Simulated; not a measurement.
# Timings for W3Se6: PBE, PBE0 and more

W3Se6 has 9 atoms, and is taken here as neutral and with spin multiplicity 1. A run at the PBE0-D4/def2-TZVP level (408 basis functions) took 46 s, on 4 threads of an Intel Xeon Platinum 8488C (Sapphire Rapids). Every run below took under a minute.

Neighbour distances: W–W 2.65 to 2.93 Å, W–Se 2.25 to 2.48 Å. Single points, computed with an electronic-structure code. Settings: def2-TZVP (408 functions); no search from other starts; core potential. Each one ran with 4 threads of an Intel Xeon Platinum 8488C (Sapphire Rapids).

| Method | Energy (hartree) | HOMO–LUMO gap (eV) | Wall time | Notes |
| --- | --- | --- | --- | --- |
| PBE-D4 | −14609.09483 | 0.10 | 12 s | started from an earlier run |
| r²SCAN-D4 | −14611.12444 | 0.25 | 26 s | started from an earlier run |
| PBE0-D4 | −14609.34283 | 1.59 | 46 s |  |

No ratio to PBE-D4 is drawn for r²SCAN-D4 or PBE0-D4, because of different settings or a start from an earlier run.

The PBE0-D4 run was launched with `dft run in.yaml --threads 4 --pin off --events-out ev --progress --plain --max-ram 6963MiB`.

Times are wall-clock times, each measured once on a host shared with other jobs, which makes it rough. The program was a development build of December 2026, and later builds may differ in speed. The results hold for the settings shown, and need not be converged.
